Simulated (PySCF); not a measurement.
# C6H9N2: results and run times by method

C6H9N2 (SMILES C=CC[N+](C)=CC#N) has 17 atoms, and is taken here with a charge of +1 and with spin multiplicity 1. A TDDFT calculation at the PBE0/def2-SVPD level (232 basis functions) finished in 37 s in PySCF, on 1 thread of an Arm Neoverse V1.

Neighbour distances: C–N 1.14 to 1.45 Å, C–C 1.32 to 1.52 Å, C–H 1.08 to 1.09 Å. TDDFT calculations with polarisability, run with PySCF 2.14.0 (with in-house routines). Settings: def2-SVPD (232 functions); density fitting. Each run used 1 thread of an Arm Neoverse V1.

| Method | Lowest singlet excitation (eV) | HOMO–LUMO gap (eV) | Wall time | Notes |
| --- | --- | --- | --- | --- |
| KT2 | 2.27 | 2.19 | 49 s | 6 singlets; Tamm–Dancoff |
| PBE0 | 3.01 | 4.11 | 37 s | 6 singlets and 2 triplets |

No ratio is drawn from the two times, since the runs differ in settings.

Times are wall-clock times, each measured once on a host shared with other jobs, which makes it rough. The results hold for the settings shown, and need not be converged.
